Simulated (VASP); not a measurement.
# What PBE and r²SCAN cost for Li3

The system is a slab of composition Li3. A run at the r²SCAN level (3 atoms, 6×6×1 k mesh) finished in 3.0 min in VASP, with 1 MPI rank on an AMD EPYC (Zen 5). Every run below took under five minutes.

Cell: 3 atoms, edges of 2.973, 2.973 and 18.854 Å, angles of 90°, 90° and 109.5°. Single point with forces, stress and fields on a grid, computed with VASP 6.6.1. Settings: plane waves to 520 eV with PAW (Li_sv); a 10×10×1 k mesh; no spin polarisation. PBE took 62 s with 1 MPI rank on an Intel Xeon Platinum 8259CL (Cascade Lake). Result: no gap.

Another structure of this composition: 3 atoms, edges of 3.114, 3.114 and 17.085 Å, angles of 90°, 90° and 60°. Single point with forces and stress, computed with VASP 6.6.1. Settings: plane waves to 720 eV with PAW (Li_sv); a 6×6×1 k mesh; no spin polarisation. r²SCAN took 3.0 min with 1 MPI rank on an AMD EPYC (Zen 5). Result: no gap, largest force 0.088 eV/Å.

The time of r²SCAN includes a first step with PBE, which took 31 s.

Each step of the r²SCAN run was launched with `mpirun -np 1 vasp_std > vasp.out`.

Each time is the wall time of a single run on a host shared with other jobs, which makes it rough. The results hold for the settings shown, and need not be converged.
